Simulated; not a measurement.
# The cost of calculations on C2H5IOSi

C2H5IOSi (SMILES C=C[SiH](O)I) has 10 atoms, and is taken here as neutral and with spin multiplicity 1. A run at the CCSD(T)/def2-TZVPP level (255 basis functions) took 4.1 min, on 4 threads of an Arm Neoverse V2. Every run below took under five minutes.

Neighbour distances include: Si–I 2.46 Å, Si–O 1.64 Å, Si–C 1.85 Å, C–C 1.33 Å. Single points, computed with an electronic-structure code. Settings: core potential. Each run used 4 threads of an Arm Neoverse V2.

| Method | Basis | Energy (hartree) | Correlation energy (hartree) | HOMO–LUMO gap (eV) | Dipole (D) | Wall time | Notes |
| --- | --- | --- | --- | --- | --- | --- | --- |
| LDA | def2-TZVPP (255 functions) | −738.93689 | – | 4.38 | – | 1.2 s |  |
| revPBE-D4 | def2-TZVPP (255 functions) | −741.74782 | – | 4.51 | – | 1.9 s |  |
| B97M-V | def2-TZVPP (255 functions) | −741.68350 | – | 5.03 | – | 8.5 s |  |
| r²SCAN-D4 | def2-TZVPP (255 functions) | −741.80187 | – | 4.96 | 1.92 | 4.2 s | also forces |
| HSE06-D4 | def2-TZVPP (255 functions) | −741.49831 | – | 5.78 | – | 3.4 s |  |
| PBE0-D4 | def2-TZVPP (255 functions) | −741.51490 | – | 6.55 | – | 3.0 s |  |
| r²SCANh-D4 | def2-TZVPP (255 functions) | −741.78256 | – | 5.72 | – | 4.7 s |  |
| PBE-QIDH | def2-TZVPP (255 functions) | −741.24959 | – | – | – | 5.5 s | 12 frozen orbitals |
| MP2 | def2-QZVPP (473 functions) | −740.67707 | −1.39823 | – | – | 20 s | 12 frozen orbitals |
| RPA@PBE | def2-TZVPP (255 functions) | −740.92868 | −1.72462 | – | – | 6.0 s | 12 frozen orbitals |
| CCSD(T) | def2-TZVPP (255 functions) | −740.47806 | −1.21669 | – | – | 4.1 min | 12 frozen orbitals |

With matching settings and hardware, PBE-QIDH/def2-TZVPP took about 4.6 times as long as LDA/def2-TZVPP, RPA@PBE/def2-TZVPP about 5.0 times and CCSD(T)/def2-TZVPP about 200 times. No ratio to LDA/def2-TZVPP is drawn for r²SCAN-D4/def2-TZVPP or MP2/def2-QZVPP, since the runs differ in settings.

The CCSD(T)/def2-TZVPP run was launched with `dft run in.yaml --threads 4 --pin off --events-out ev --progress --plain --max-ram 10444MiB`.

Each time is the wall time of a single run on a shared host, where other jobs can slow it. The times of the program are those of a development build of December 2026. Unless noted, its times include a search for a lower state from other starts. Results belong to these settings; their convergence is not shown here.
